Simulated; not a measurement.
# C3HGe: results and run times by method

C3HGe (SMILES C#C[C]#[Ge-]) has 5 atoms, and is taken here with a charge of −1 and with spin multiplicity 1. A run at the CCSD(T)/def2-SVPD level (106 basis functions) needed 4.8 s, on 2 threads of an Arm Neoverse V1.

Neighbour distances: Ge–C 1.73 Å, C–C 1.24 to 1.36 Å, C–H 1.07 Å. Single points, computed with an electronic-structure code. Each run used 2 threads of an Arm Neoverse V1.
- PBE0 (def2-TZVPD, 174 functions; also forces): 3.9 s; energy −2191.47493 hartree, HOMO–LUMO gap 4.13 eV
- MP2 (def2-TZVPPD, 182 functions; 12 frozen orbitals): 5.7 s; energy −2190.19604 hartree, correlation energy −0.72302 hartree
- CCSD(T) (def2-SVPD, 106 functions; 12 frozen orbitals): 4.8 s; energy −2189.75647 hartree, correlation energy −0.67462 hartree

No ratio to PBE0/def2-TZVPD is drawn for MP2/def2-TZVPPD or CCSD(T)/def2-SVPD, since the runs differ in settings.

Another geometry was used too. Neighbour distances: Ge–C 1.74 Å, C–C 1.23 to 1.33 Å, C–H 1.06 Å. Single point, run with an electronic-structure code. Settings: def2-SVPD (106 functions); no search from other starts. r²SCAN-D4 took 1.7 s on 2 threads of an Arm Neoverse V1. Result: energy −2191.42511 hartree.

The CCSD(T)/def2-SVPD run was launched with `dft run input.yaml --threads 2 --pin off --max-ram 4350MiB --events-out events.jsonl --progress --plain --runs-dir runs`.

Each time is the wall time of a single run on a host shared with other jobs, which makes it rough. The times of the program are those of a development build of December 2026. Unless noted, its times include a search for a lower state from other starts. The results hold for the settings shown, and need not be converged.
